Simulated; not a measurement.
# What PBE and r²SCAN cost for RuC3O3Br2

The system is a crystal of composition RuC3O3Br2. A run at the r²SCAN level (18 atoms, 5×5×4 k mesh) needed 3.0 min, on 1 thread of an Arm Neoverse V2. Every run below took under five minutes.

Cell: 18 atoms, space group C2/m, edges of 6.607, 6.607 and 9.567 Å, angles of 103.4°, 103.4° and 69.2°, 20.81 Å³ per atom. Single points with forces, stress, populations, fields on a grid and field gradients, computed with an electronic-structure code. Settings: a 5×5×4 k mesh; no spin polarisation. Each run used 1 thread of an Arm Neoverse V2.

| Method | Basis | Gap (eV) | Pressure (GPa) | Largest force (eV/Å) | Wall time |
| --- | --- | --- | --- | --- | --- |
| PBE | PAW, 420 eV | 2.13 | −1.0 | 0.810 | 1.7 min |
| r²SCAN | PAW, 500 eV | 2.50 | −3.1 | 1.863 | 3.0 min |

No ratio is drawn from the two times, since the runs differ in settings. The forces show that the atoms are well away from equilibrium.

The r²SCAN run was launched with `dft run input.yaml --threads 1 --pin off --max-ram 2560MiB --backend cpu --events-out ev --progress --plain --runs-dir out`.

Each time is the wall time of a single run on a host shared with other jobs, which makes it rough. The program was a development build of December 2026, and later builds may differ in speed. Gaps are read on the k mesh, which can miss the band edges. Results belong to these settings; their convergence is not shown here.
